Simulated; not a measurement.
What PBE and HSE06 cost for Mo18S34

The system is a supercell of composition Mo18S34 with a charge of +1 per cell. A run at the HSE06 level (52 atoms, 1×1×1 shifted k mesh) took 84 s, on one NVIDIA H100 GPU and 2 threads of an AMD EPYC 7R13 (Zen 3), building on an earlier run. Every run below took under five minutes.

Cell: 52 atoms, edges of 9.367, 9.367 and 12.083 Å, angles of 90°, 90° and 120°, 17.66 Å³ per atom. Single points with forces, computed with an electronic-structure code. Settings: a 1×1×1 shifted k mesh; spin-polarised; total moment held. Each one ran with one NVIDIA H100 GPU and 2 threads of an AMD EPYC 7R13 (Zen 3).

Method  Basis                         Gap (eV)  Largest force (eV/Å)  Net moment (μB)  Wall time  Notes
LDA     PAW (an earlier set), 420 eV  0.04      0.438                 1.00             11 s
PBE     PAW (an earlier set), 550 eV  0.07      0.018                 1.00             13 s
r²SCAN  PAW (an earlier set), 500 eV  0.12      0.238                 1.00             27 s
HSE06   PAW (an earlier set), 420 eV  –         0.606                 –                84 s       started from an earlier run; also populations, field gradients and analysis of states

No ratio to PBE is drawn for r²SCAN or HSE06, since the runs differ in settings. At one k point in this cell, the results of HSE06 may be off.

Each time is the wall time of a single run on a shared host, where other jobs can slow it. Other jobs may have used the GPU too. The program was a development build of December 2026, and later builds may differ in speed. With spin, its times can include a search for a lower state. Gaps lie between the cell's highest filled and lowest empty level on the k mesh. The 1×1×1 mesh is coarse, and a denser one would cost more. Results belong to these settings; their convergence is not shown here.
